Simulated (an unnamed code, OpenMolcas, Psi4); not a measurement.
The cost of calculations on CoF3

CoF3 has 4 atoms, and is taken here as neutral and with spin multiplicity 5, which need not be its ground state. A run at the CCSD(T)/def2-TZVP level (138 basis functions) took 65 s in the unnamed code, on 2 threads of an Intel Xeon 6975P-C (Granite Rapids), building on an earlier run.

Neighbour distances: Co–F 1.72 Å. Single points, run with the unnamed code. Settings: def2-TZVP (138 functions); unrestricted; no search from other starts. Hardware for each run: 2 threads of an Intel Xeon 6975P-C (Granite Rapids).

Method     Energy (hartree)  Correlation energy (hartree)  Wall time  Notes
PBE-D4     −1682.00058       –                             1.4 s      started from an earlier run
revPBE-D4  −1682.31697       –                             1.4 s      started from an earlier run
B97M-V     −1682.09603       –                             6.0 s      started from an earlier run
r²SCAN-D4  −1682.38196       –                             3.2 s      started from an earlier run; also forces
HF         −1679.90752       –                             2.9 s      started from an earlier run
B3LYP-D4   −1682.53969       –                             4.7 s      started from an earlier run
HSE06-D4   −1681.96046       –                             5.5 s      started from an earlier run
ωB97M-V    −1682.33795       –                             16 s       started from an earlier run
PBE-QIDH   −1681.75029       –                             3.9 s      8 frozen orbitals; started from an earlier run
MP2        −1681.12893       −1.22140                      2.1 s      8 frozen orbitals
RPA@PBE    −1681.63123       −1.93210                      2.9 s      8 frozen orbitals; started from an earlier run
CCSD(T)    −1681.16784       −1.26031                      65 s       8 frozen orbitals; started from an earlier run

No ratio to PBE-D4 is drawn for the higher levels, because of different settings or a start from an earlier run. MP2 gives 97 % of the correlation energy of CCSD(T).

Neighbour distances at the start: Co–F 1.72 to 1.75 Å. Geometry optimisations, computed with the unnamed code. Settings: x2c-TZVPPall (157 functions); unrestricted.

Method  Energy (hartree)  Wall time  Hardware                                                Notes
PBE     −1692.80495       16 s       4 threads, Intel Xeon Platinum 8488C (Sapphire Rapids)
r²SCAN  −1693.16712       29 s       4 threads, Intel Xeon Platinum 8488C (Sapphire Rapids)
B3LYP   −1693.33083       58 s       4 threads, Arm Neoverse N1
B2PLYP  −1692.93789       35 s       4 threads, AMD EPYC 9R45 (Zen 5)                        8 frozen orbitals

No ratio to PBE is drawn for r²SCAN, B3LYP or B2PLYP, because of different hardware or possibly different numbers of steps.

Another geometry was used too. Neighbour distances: Co–F 1.73 Å. Single points, run with Psi4 1.11. Settings: def2-SVP (73 functions); unrestricted. Each run used 1 thread of an Intel Xeon 6975P-C (Granite Rapids).

Method      Energy (hartree)  Correlation energy (hartree)  Notes
ωB97X-V     −1681.64623       –
DSD-PBEP86  −1680.78900       –                             8 frozen orbitals
MP3         −1680.15683       −0.83619                      8 frozen orbitals

The geometry is the same as just above. Single points with forces, computed with OpenMolcas 26.06. Settings: unrestricted. Each one ran with 1 thread of an Intel Xeon Platinum 8488C (Sapphire Rapids).

Method  Basis                      Energy (hartree)
PBE     def2-SVPD (103 functions)  −1681.47130
r²SCAN  def2-SVP (73 functions)    −1681.80271
HF      def2-SVP (73 functions)    −1679.32064
PBE0    def2-SVP (73 functions)    −1681.39705

The CCSD(T)/def2-TZVP run was launched with:
    dft run in.yaml --threads 2 --pin off --events-out ev --progress --plain --max-ram 4352MiB

Each time is the wall time of a single run on a host shared with other jobs, which makes it rough. The unnamed code was a development build of December 2026, and later builds may differ in speed. Unless noted, its times include a search for a lower state from other starts. Results belong to these settings; their convergence is not shown here.
